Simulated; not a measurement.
# C4H7F3O at 3 levels of theory: results, times and hardware

C4H7F3O (SMILES CC(O)CC(F)(F)F) has 15 atoms, and is taken here as neutral and with spin multiplicity 1. A run at the CCSD(T)/def2-SVP level (147 basis functions) took 58 s, on 4 threads of an Arm Neoverse V1.

Neighbour distances include: C–F 1.35 to 1.37 Å, C–O 1.42 Å, C–C 1.51 to 1.54 Å, O–H 0.98 Å. Single points, computed with an electronic-structure code. Each one ran with 4 threads of an Arm Neoverse V1.
- MP2 (def2-TZVPP, 346 functions; 8 frozen orbitals): 9.9 s; energy −530.63076 hartree, correlation energy −1.66413 hartree
- CCSD(T) (def2-SVP, 147 functions; 8 frozen orbitals): 58 s; energy −529.71012 hartree, correlation energy −1.38151 hartree

No cost ratio is given, since the runs differ in settings.

Another geometry was used too. Neighbour distances include: C–F 1.34 Å, C–O 1.41 Å, C–C 1.51 to 1.54 Å, O–H 0.96 Å. Single point, computed with an electronic-structure code. Settings: def2-SVP (147 functions); no search from other starts. r²SCAN-D4 took 2.0 s on 4 threads of an Arm Neoverse V1. Result: energy −530.75083 hartree.

The CCSD(T)/def2-SVP run was launched with `dft run input.yaml --threads 4 --pin off --max-ram 7830MiB --events-out events.jsonl --progress --plain --runs-dir runs`.

Times are wall-clock times, each measured once on a shared host, where other jobs can slow it. The times of the program are those of a development build of December 2026. Unless noted, its times include a search for a lower state from other starts. The results hold for the settings shown, and need not be converged.
